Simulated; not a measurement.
# YbSc2: results and run times by method

The system is a crystal of composition YbSc2. A run at the r²SCAN level (6 atoms, 12×12×2 k mesh) needed 35 s, on 1 thread of an Intel Xeon 6975P-C (Granite Rapids). Every run below took under a minute.

Cell: 6 atoms, space group P6_3/mmc, edges of 3.399, 3.399 and 16.172 Å, angles of 90°, 90° and 120°, 26.97 Å³ per atom. Single points with forces and stress, computed with an electronic-structure code. Settings: a 12×12×2 k mesh; no spin polarisation. Hardware for each run: 1 thread of an Intel Xeon 6975P-C (Granite Rapids).

| Method | Basis | Gap (eV) | Pressure (GPa) | Largest force (eV/Å) | Wall time | Notes |
| --- | --- | --- | --- | --- | --- | --- |
| PBE | PAW, 420 eV | none | 0.0 | 0.003 | 59 s | also bands on a path, DOS, Bader charges, populations and fields on a grid |
| r²SCAN | PAW, 500 eV | none | 0.1 | 0.048 | 35 s |  |

No cost ratio is given, since the runs differ in settings.

The r²SCAN run was launched with `dft run input.yaml --threads 1 --pin off --max-ram 2560MiB --backend cpu --events-out ev --progress --plain --runs-dir out`.

Times are wall-clock times, each measured once on a shared host, where other jobs can slow it. The times of the program are those of a development build of December 2026. The results hold for the settings shown, and need not be converged.
